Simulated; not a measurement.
# LiMgN2H2Br: results and run times by method

LiMgN2H2Br has 7 atoms, and is taken here as neutral and with spin multiplicity 1. A run at the CCSD(T)/def2-SVP level (97 basis functions) finished in 19 s, on 1 thread of an Arm Neoverse V1.

Neighbour distances include: Mg–Br 2.38 Å, Mg–N 2.00 Å, Li–Mg 3.21 Å, N–N 1.60 Å. Single points, run with an electronic-structure code. Hardware for each run: 1 thread of an Arm Neoverse V1.

| Method | Basis | Energy (hartree) | Correlation energy (hartree) | HOMO–LUMO gap (eV) | Dipole (D) | Wall time | Notes |
| --- | --- | --- | --- | --- | --- | --- | --- |
| PBE0 | def2-TZVPD (201 functions) | −2892.05395 | – | 4.34 | 7.17 | 16 s | also forces |
| MP2 | def2-TZVPP (189 functions) | −2890.61659 | −0.94358 | – | – | 7.2 s | 12 frozen orbitals |
| CCSD(T) | def2-SVP (97 functions) | −2889.80416 | −0.65566 | – | – | 19 s | 12 frozen orbitals |

No ratio to PBE0/def2-TZVPD is drawn for MP2/def2-TZVPP or CCSD(T)/def2-SVP, since the runs differ in settings.

Another geometry was used too. Neighbour distances include: Mg–Br 2.32 Å, Mg–N 1.94 Å, Li–Mg 3.10 Å, N–N 1.58 Å. Single point, computed with an electronic-structure code. Settings: def2-SVP (97 functions); no search from other starts. r²SCAN-D4 took 4.2 s on 1 thread of an Arm Neoverse V1. Result: energy −2891.98321 hartree.

The CCSD(T)/def2-SVP run was launched with `dft run input.yaml --threads 1 --pin off --max-ram 2610MiB --events-out events.jsonl --progress --plain --runs-dir runs`.

Each time is the wall time of a single run on a shared host, where other jobs can slow it. The times of the program are those of a development build of December 2026. Unless noted, its times include a search for a lower state from other starts. Results belong to these settings; their convergence is not shown here.
